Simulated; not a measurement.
The cost of calculations on ZnBSiNH5

ZnBSiNH5 has 9 atoms, and is taken here with a charge of +1 and with spin multiplicity 1. A run at the r²SCAN-D4/def2-SVP level (102 basis functions) finished in 2.9 s, on 2 threads of an Arm Neoverse V2. Every run below took under ten seconds.

Neighbour distances include: Zn–Si 2.49 Å, Zn–B 2.22 Å, Si–N 1.68 Å, N–H 1.02 Å. Single points, computed with an electronic-structure code. Each one ran with 2 threads of an Arm Neoverse V2.

Method     Basis                     Energy (hartree)  HOMO–LUMO gap (eV)  Wall time  Notes
r²SCAN-D4  def2-SVP (102 functions)  −2150.67700       2.58                2.9 s      no search from other starts
HF         STO-3G (42 functions)     −2123.64893       –                   1.7 s

No cost ratio is given, since the runs differ in settings.

The r²SCAN-D4/def2-SVP run was launched with:
    dft run input.yaml --threads 2 --pin off --max-ram 4350MiB --events-out events.jsonl --progress --plain --runs-dir runs

Each time is the wall time of a single run on a host shared with other jobs, which makes it rough. The times of the program are those of a development build of December 2026. Unless noted, its times include a search for a lower state from other starts. Results belong to these settings; their convergence is not shown here.
